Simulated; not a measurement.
# C2H4N at 6 levels of theory: results, times and hardware

C2H4N (SMILES C#C[NH3+]) has 7 atoms, and is taken here with a charge of +1 and with spin multiplicity 1. A run at the CCSD(T)/def2-TZVPP level (149 basis functions) needed 11 s, on 2 threads of an Arm Neoverse V2.

Neighbour distances: C–N 1.40 Å, C–C 1.19 Å, N–H 1.03 Å, C–H 1.07 Å. Single points, run with an electronic-structure code. Settings: def2-TZVPP (149 functions). Each one ran with 2 threads of an Arm Neoverse V2.

| Method | Energy (hartree) | Correlation energy (hartree) | HOMO–LUMO gap (eV) | Wall time | Notes |
| --- | --- | --- | --- | --- | --- |
| PBE-D4 | −132.88626 | – | – | 0.95 s |  |
| r²SCAN-D4 | −132.97167 | – | – | 1.8 s |  |
| B3LYP-D4 | −133.06296 | – | – | 1.3 s |  |
| PBE0-D4 | −132.89442 | – | 8.60 | 1.2 s |  |
| ωB97M-V | −132.99728 | – | – | 3.4 s |  |
| CCSD(T) | −132.77823 | −0.55232 | – | 11 s | 3 frozen orbitals |

With matching settings and hardware, ωB97M-V took about 1.9 times as long as r²SCAN-D4, and CCSD(T) about 6.0 times.

The CCSD(T) run was launched with `dft run in.yaml --threads 2 --pin off --events-out ev --progress --plain --max-ram 4352MiB`.

Times are wall-clock times, each measured once on a shared host, where other jobs can slow it. The times of the program are those of a development build of December 2026. Unless noted, its times include a search for a lower state from other starts. The results hold for the settings shown, and need not be converged.
